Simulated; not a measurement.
# In5Sn at 2 levels of theory: results, times and hardware

In5Sn has 6 atoms, and is taken here with a charge of +1 and with spin multiplicity 3, which need not be its ground state. A run at the PBE0-D4/def2-TZVP level (300 basis functions) needed 2.3 min, on 4 threads of an Arm Neoverse V1. Every run below took under five minutes.

Neighbour distances: In–Sn 2.82 to 2.98 Å, In–In 2.90 to 3.51 Å. Single points, computed with an electronic-structure code. Settings: def2-TZVP (300 functions); unrestricted; no search from other starts; core potential. Each run used 4 threads of an Arm Neoverse V1.
- PBE-D4 (started from an earlier run): 17 s; energy −1165.00313 hartree
- PBE0-D4: 2.3 min; energy −1164.97351 hartree

No ratio is drawn from the two times, since the runs differ in settings.

The PBE0-D4 run was launched with `dft run in.yaml --threads 4 --pin off --events-out ev --progress --plain --max-ram 6963MiB`.

Each time is the wall time of a single run on a host shared with other jobs, which makes it rough. The program was a development build of December 2026, and later builds may differ in speed. The results hold for the settings shown, and need not be converged.
